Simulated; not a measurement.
# MgBeH2: results and run times by method

MgBeH2 has 4 atoms, and is taken here as neutral and with spin multiplicity 1. A run at the full CI/6-31G level (26 basis functions) took 2.7 s, on 1 thread of an Arm Neoverse V2. Every run below took under a minute.

Neighbour distances: Mg–Be 2.57 Å, Mg–H 1.71 to 2.01 Å, Be–H 1.42 Å. Single points, computed with an electronic-structure code. Settings: 6-31G (26 functions). Each one ran with 1 thread of an Arm Neoverse V2.

| Method | Energy (hartree) | Correlation energy (hartree) | Wall time | Notes |
| --- | --- | --- | --- | --- |
| BLYP | −215.86624 | – | 4.2 s | unrestricted |
| PBE | −215.70774 | – | 4.6 s | unrestricted |
| r²SCAN | −215.83385 | – | 6.0 s | unrestricted |
| HF | −215.27468 | – | 0.24 s | unrestricted |
| B3LYP | −215.90463 | – | 2.9 s | unrestricted |
| PBE0 | −215.73539 | – | 2.1 s | unrestricted |
| ωB97M-V | −215.83080 | – | 13 s | unrestricted |
| B2PLYP | −215.71749 | – | 2.8 s | 6 frozen orbitals; unrestricted |
| MP2 | −215.31395 | −0.03928 | 0.42 s | 1 frozen orbital; unrestricted; also forces |
| RPA@PBE | −215.38032 | −0.12037 | 6.5 s | 6 frozen orbitals; unrestricted |
| SC-NEVPT2(2,6) | −215.31698 | – | 2.2 s | frozen core |
| CCSD(T) | −215.33069 | −0.05601 | 1.1 s | 6 frozen orbitals; unrestricted |
| CCSDT(Q) | −215.33180 | −0.08331 | 0.63 s | 6 frozen orbitals |
| CCSDTQ | −215.33186 | −0.08338 | 3.3 s | 6 frozen orbitals |
| full CI | −215.33187 | – | 2.7 s | 6 frozen orbitals |

With matching settings and hardware, full CI took about 0.82 times as long as CCSDTQ. A ratio under one can come from fewer iterations or a quieter host. ⟨S²⟩ of the unrestricted determinant reaches 0.85, against 0.00 for a pure spin state. The T1 diagnostic reaches 0.050, so coupled cluster is less dependable here than usual.

The full CI run was launched with `dft run in.yaml --threads 1 --pin off --events-out ev --progress --plain --max-ram 2393MiB`.

Times are wall-clock times, each measured once on a host shared with other jobs, which makes it rough. The times of the program are those of a development build of December 2026. Unless noted, its times include a search for a lower state from other starts. The results hold for the settings shown, and need not be converged.
